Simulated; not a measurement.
# C5H8NO2 at 3 levels of theory: results, times and hardware

C5H8NO2 (SMILES COc1occ[n+]1C) has 16 atoms, and is taken here with a charge of +1 and with spin multiplicity 1. A run at the CCSD(T)/def2-SVP level (152 basis functions) finished in 49 s, on 4 threads of an Arm Neoverse V1. Every run below took under a minute.

Neighbour distances: C–O 1.28 to 1.46 Å, C–N 1.33 to 1.47 Å, C–C 1.35 Å, C–H 1.09 to 1.10 Å. Single points, run with an electronic-structure code. Hardware for each run: 4 threads of an Arm Neoverse V1.

| Method | Basis | Energy (hartree) | Correlation energy (hartree) | Wall time | Notes |
| --- | --- | --- | --- | --- | --- |
| MP2 | def2-TZVPP (360 functions) | −399.54571 | −1.45669 | 15 s | 8 frozen orbitals |
| CCSD(T) | def2-SVP (152 functions) | −398.91081 | −1.27842 | 49 s | 8 frozen orbitals |

No ratio is drawn from the two times, since the runs differ in settings.

Another geometry was used too. Neighbour distances: C–O 1.29 to 1.44 Å, C–N 1.33 to 1.44 Å, C–C 1.35 Å, C–H 1.07 to 1.09 Å. Single point, computed with an electronic-structure code. Settings: def2-SVP (152 functions); no search from other starts. r²SCAN-D4 took 2.1 s on 4 threads of an Arm Neoverse V1. Result: energy −399.76762 hartree.

The CCSD(T)/def2-SVP run was launched with `dft run input.yaml --threads 4 --pin off --max-ram 7830MiB --events-out events.jsonl --progress --plain --runs-dir runs`.

Each time is the wall time of a single run on a shared host, where other jobs can slow it. The times of the program are those of a development build of December 2026. Unless noted, its times include a search for a lower state from other starts. Results belong to these settings; their convergence is not shown here.
